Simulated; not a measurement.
BGe2H4Cl: results and run times by method

BGe2H4Cl has 8 atoms, and is taken here as neutral and with spin multiplicity 1. A run at the CCSD(T)/def2-SVP level (116 basis functions) needed 14 s, on 2 threads of an Arm Neoverse V2. Every run below took under a minute.

Neighbour distances include: Ge–Ge 2.63 Å, Ge–Cl 2.48 to 2.52 Å, B–Ge 2.25 to 2.26 Å, Ge–H 1.79 Å. Single points, computed with an electronic-structure code. Hardware for each run: 2 threads of an Arm Neoverse V2.

Method   Basis                       Energy (hartree)  Correlation energy (hartree)  HOMO–LUMO gap (eV)  Dipole (D)  Wall time  Notes
PBE0     def2-TZVPD (227 functions)  −4640.79023       –                             5.18                1.59        11 s       also forces
MP2      def2-TZVPP (225 functions)  −4638.06087       −0.81569                      –                   –           6.9 s      24 frozen orbitals
CCSD(T)  def2-SVP (116 functions)    −4637.27133       −0.74382                      –                   –           14 s       24 frozen orbitals

No ratio to PBE0/def2-TZVPD is drawn for MP2/def2-TZVPP or CCSD(T)/def2-SVP, since the runs differ in settings.

The CCSD(T)/def2-SVP run was launched with:
    dft run input.yaml --threads 2 --pin off --max-ram 4350MiB --events-out events.jsonl --progress --plain --runs-dir runs

Each time is the wall time of a single run on a host shared with other jobs, which makes it rough. The program was a development build of December 2026, and later builds may differ in speed. Unless noted, its times include a search for a lower state from other starts. The results hold for the settings shown, and need not be converged.
